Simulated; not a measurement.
C3H7BF2Si at 3 levels of theory: results, times and hardware

C3H7BF2Si (SMILES C=C(C[SiH3])B(F)F) has 14 atoms, and is taken here as neutral and with spin multiplicity 1. A run at the CCSD(T)/def2-SVP level (137 basis functions) needed 17 s, on 4 threads of an Arm Neoverse V2. Every run below took under a minute.

Neighbour distances include: Si–C 1.90 Å, B–F 1.33 Å, C–C 1.35 to 1.51 Å, B–C 1.56 Å. Single points, computed with an electronic-structure code. Hardware for each run: 4 threads of an Arm Neoverse V2.

Method   Basis                       Energy (hartree)  Correlation energy (hartree)  Wall time  Notes
MP2      def2-TZVPP (326 functions)  −631.65398        −1.20688                      6.3 s      11 frozen orbitals
CCSD(T)  def2-SVP (137 functions)    −630.97901        −1.04049                      17 s       11 frozen orbitals

No ratio is drawn from the two times, since the runs differ in settings.

Another geometry was used too. Neighbour distances include: Si–C 1.91 Å, B–F 1.32 Å, C–C 1.34 to 1.50 Å, B–C 1.55 Å. Single point, computed with an electronic-structure code. Settings: def2-SVP (137 functions); no search from other starts. r²SCAN-D4 took 1.4 s on 4 threads of an Arm Neoverse V2. Result: energy −632.11541 hartree.

The CCSD(T)/def2-SVP run was launched with:
    dft run input.yaml --threads 4 --pin off --max-ram 7830MiB --events-out events.jsonl --progress --plain --runs-dir runs

Each time is the wall time of a single run on a host shared with other jobs, which makes it rough. The times of the program are those of a development build of December 2026. Unless noted, its times include a search for a lower state from other starts. The results hold for the settings shown, and need not be converged.
